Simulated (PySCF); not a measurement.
C2H4AuCl at 2 levels of theory: results, times and hardware

C2H4AuCl has 8 atoms, and is taken here with a charge of −1 and with spin multiplicity 2. A run at the B3LYP-D3(BJ)/ma-def2-SVP level (114 basis functions) took 49 s in PySCF, on 1 thread of an Arm Neoverse V2.

Neighbour distances: Au–Cl 2.44 Å, Au–C 2.10 Å, C–C 1.46 Å, C–H 1.10 to 1.11 Å. Single points, computed with PySCF 2.14.0 (with in-house routines). Settings: unrestricted; density fitting; core potential. Each run used 1 thread of an Arm Neoverse V2.

Method        Basis                        Energy (hartree)  Wall time  Notes
B3LYP-D3(BJ)  ma-def2-SVP (114 functions)  −674.51103        49 s       also fields on a grid
B97-2         def2-SVP (98 functions)      −674.57164        34 s

No ratio is drawn from the two times, since the runs differ in settings. The highest filled level lies above zero in at least one run, where the extra charge is then held only by the finite basis.

Each time is the wall time of a single run on a host shared with other jobs, which makes it rough. Results belong to these settings; their convergence is not shown here.
